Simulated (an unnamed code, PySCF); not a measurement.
# C5H5FO2 at 4 levels of theory: results, times and hardware

C5H5FO2 (SMILES COc1coc(F)c1) has 13 atoms, and is taken here as neutral and with spin multiplicity 1. A run at the CCSD(T)/def2-SVP level (137 basis functions) took 62 s in the unnamed code, on 2 threads of an Arm Neoverse V2.

Neighbour distances: C–F 1.30 Å, C–O 1.32 to 1.40 Å, C–C 1.36 to 1.44 Å, C–H 1.08 to 1.11 Å. Single points, computed with the unnamed code. Each one ran with 2 threads of an Arm Neoverse V2.

| Method | Basis | Energy (hartree) | Correlation energy (hartree) | Wall time | Notes |
| --- | --- | --- | --- | --- | --- |
| MP2 | def2-TZVPP (318 functions) | −443.03647 | −1.50337 | 15 s | 8 frozen orbitals |
| CCSD(T) | def2-SVP (137 functions) | −442.29119 | −1.27886 | 62 s | 8 frozen orbitals |

No ratio is drawn from the two times, since the runs differ in settings.

Another geometry was used too. Neighbour distances: C–F 1.33 Å, C–O 1.33 to 1.41 Å, C–C 1.36 to 1.43 Å, C–H 1.07 to 1.09 Å. TDDFT calculation with polarisability, computed with PySCF 2.14.0 (with in-house routines). Settings: def2-SVPD (209 functions); density fitting; continuum solvent, methanol; CAM-B3LYP (6 singlets; Tamm–Dancoff). Result: lowest singlet excitation 5.91 eV, HOMO–LUMO gap 8.84 eV.

Neighbour distances: C–F 1.33 Å, C–O 1.33 to 1.41 Å, C–C 1.36 to 1.43 Å, C–H 1.07 to 1.09 Å. Single point, computed with the unnamed code. Settings: def2-SVP (137 functions); no search from other starts. r²SCAN-D4 took 3.3 s on 2 threads of an Arm Neoverse V2. Result: energy −443.21416 hartree, HOMO–LUMO gap 4.87 eV.

The CCSD(T)/def2-SVP run was launched with `dft run input.yaml --threads 2 --pin off --max-ram 5220MiB --events-out events.jsonl --progress --plain --runs-dir runs`.

Times are wall-clock times, each measured once on a host shared with other jobs, which makes it rough. The times of the unnamed code are those of a development build of December 2026. Unless noted, its times include a search for a lower state from other starts. Results belong to these settings; their convergence is not shown here.
